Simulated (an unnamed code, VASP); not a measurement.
# MgTeBr6 at 2 levels of theory: results, times and hardware

The system is a crystal of composition MgTeBr6. A relaxation of cell and atoms at the r²SCAN+rVV10 level (8 atoms, 4×4×4 k mesh) needed 41 s in the unnamed code, on 4 threads of an Arm Neoverse V1.

Starting cell: 8 atoms, space group R-3, edges of 7.153 Å, angles of 55.5°, 28.98 Å³ per atom. Relaxation of cell and atoms, run with the unnamed code. Settings: plane waves to 500 eV with PAW; a 4×4×4 k mesh; no spin polarisation. r²SCAN+rVV10 took 41 s on 4 threads of an Arm Neoverse V1. Result: relaxed volume 29.04 Å³/atom, gap 2.42 eV.

The cell is the same as at the start above. Single point with forces and stress, run with VASP 6.6.1. Settings: plane waves to 600 eV with PAW (Br, Mg, Te); a 4×4×4 k mesh; no spin polarisation; PBEsol, with 1 MPI rank on an Intel Xeon Platinum 8488C (Sapphire Rapids). Result: gap 2.11 eV, pressure 0.0 GPa, largest force 0.009 eV/Å.

A busy host probably lengthened the run of PBEsol.

The r²SCAN+rVV10 run was launched with `dft run input.yaml --threads 4 --pin off --max-ram 4608MiB --backend cpu --events-out ev --progress --plain --runs-dir out`.

Each time is the wall time of a single run on a host shared with other jobs, which makes it rough. The times of the unnamed code are those of a development build of December 2026. Gaps are read on the k mesh, which can miss the band edges. Results belong to these settings; their convergence is not shown here.
